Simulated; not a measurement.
# What PBE and B2PLYP cost for NaN

NaN has 2 atoms, and is taken here with a charge of +1 and with spin multiplicity 2. A run at the B2PLYP/def2-QZVPP level (115 basis functions) needed 17 s, on 1 thread of an Arm Neoverse V2. Every run below took under five minutes.

Neighbour distances: Na–N 2.68 Å. Single points, run with an electronic-structure code. Settings: def2-QZVPP (115 functions); unrestricted. Hardware for each run: 1 thread of an Arm Neoverse V2.

| Method | Energy (hartree) | Wall time | Notes |
| --- | --- | --- | --- |
| BLYP | −216.65365 | 21 s |  |
| PBE | −216.47395 | 20 s |  |
| B97M-V | −216.60346 | 68 s |  |
| r²SCAN | −216.60929 | 39 s |  |
| HF | −216.02803 | 5.5 s |  |
| B3LYP | −216.67394 | 13 s |  |
| PBE0 | −216.49853 | 13 s |  |
| ωB97M-V | −216.62095 | 52 s |  |
| B2PLYP | −216.50856 | 17 s | 6 frozen orbitals |

No ratio to PBE is drawn for the higher levels, because of searches for a lower state. ⟨S²⟩ of the unrestricted determinant reaches 1.76, against 0.75 for a pure spin state.

The B2PLYP run was launched with `dft run in.yaml --threads 1 --pin off --events-out ev --progress --plain --max-ram 2393MiB`.

Each time is the wall time of a single run on a host shared with other jobs, which makes it rough. The program was a development build of December 2026, and later builds may differ in speed. Unless noted, its times include a search for a lower state from other starts. Results belong to these settings; their convergence is not shown here.
